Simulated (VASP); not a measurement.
# Timings for BiAs: PBE, r²SCAN and more

The system is a crystal of composition BiAs. A run at the r²SCAN level (4 atoms, 10×10×6 k mesh) finished in 16 min in VASP, with 1 MPI rank on an AMD EPYC 7R43 (Zen 3).

Cell: 4 atoms, space group P6_3mc, edges of 5.034, 5.034 and 6.496 Å, angles of 90°, 90° and 120°, 35.64 Å³ per atom. Single points with forces and stress, run with VASP 6.6.1. Settings: a 10×10×6 k mesh; no spin polarisation.
- LDA (plane waves to 500 eV with PAW (As, Bi_d)): 2.2 min with 1 MPI rank on an AMD EPYC (Zen 5); gap 0.14 eV, pressure −3.0 GPa, largest force 0.090 eV/Å
- PBE (plane waves to 500 eV with PAW (As, Bi_d)): 2.4 min with 1 MPI rank on an AMD EPYC (Zen 5); gap 0.18 eV, pressure 0.0 GPa, largest force 0.008 eV/Å
- r²SCAN (plane waves to 520 eV with PAW (As, Bi_d); also field gradients): 16 min with 1 MPI rank on an AMD EPYC 7R43 (Zen 3); gap 0.21 eV, pressure −1.0 GPa, largest force 0.110 eV/Å

No ratio to PBE is drawn for r²SCAN, since the runs differ in hardware and settings. The time of r²SCAN includes a first step with PBE, which took 2.4 min. A busy host probably lengthened the run of r²SCAN.

Each step of the r²SCAN run was launched with `mpirun -np 1 vasp_std > vasp.out`.

Times are wall-clock times, each measured once on a shared host, where other jobs can slow it. Gaps are read on the k mesh, which can miss the band edges. The results hold for the settings shown, and need not be converged.
